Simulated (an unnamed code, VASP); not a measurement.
# The cost of calculations on Ga5Al7N12

The system is an interface cell of composition Ga5Al7N12. A run at the HSE06 level (24 atoms, 4×4×1 k mesh) finished in 13 s in the unnamed code, on one NVIDIA H100 GPU and 4 threads of an AMD EPYC 7R13 (Zen 3).

Cell: 24 atoms, edges of 3.181, 3.181 and 26.058 Å, angles of 90°. Single points with forces, populations and analysis of states, run with the unnamed code. Settings: a 4×4×1 k mesh; no spin polarisation. Each one ran with one NVIDIA H100 GPU and 4 threads of an AMD EPYC 7R13 (Zen 3).

| Method | Basis | Gap (eV) | Largest force (eV/Å) | Wall time | Notes |
| --- | --- | --- | --- | --- | --- |
| r²SCAN | PAW, 500 eV | 2.81 | 0.078 | 2.9 s |  |
| HSE06 | PAW, 420 eV | 3.64 | 0.053 | 13 s | also fields on a grid |

No ratio is drawn from the two times, since the runs differ in settings.

The cell is the same as above. Single points with forces and stress, run with VASP 6.6.1. Settings: no spin polarisation. Each one ran with 1 MPI rank on an AMD EPYC (Zen 5).

| Method | Basis | k mesh | Gap (eV) | Largest force (eV/Å) | Notes |
| --- | --- | --- | --- | --- | --- |
| PBEsol | PAW (Al, Ga_d, N), 520 eV | 6×6×1 | 2.35 | 0.009 |  |
| r²SCAN | PAW (Al, Ga_d, N), 580 eV | 4×4×1 | 2.81 | 0.163 | also fields on a grid |

r²SCAN includes a first step with PBE.

The HSE06 run was launched with `dft run in.yaml --threads 4 --pin off --max-ram 42750MiB --runs-dir r --events-out ev --progress --plain --backend cuda --devices 0, --max-vram 37GiB`.

Times are wall-clock times, each measured once on a shared host, where other jobs can slow it. Other jobs may have used the GPU too. The unnamed code was a development build of December 2026, and later builds may differ in speed. Gaps lie between the cell's highest filled and lowest empty level on the k mesh. Results belong to these settings; their convergence is not shown here.
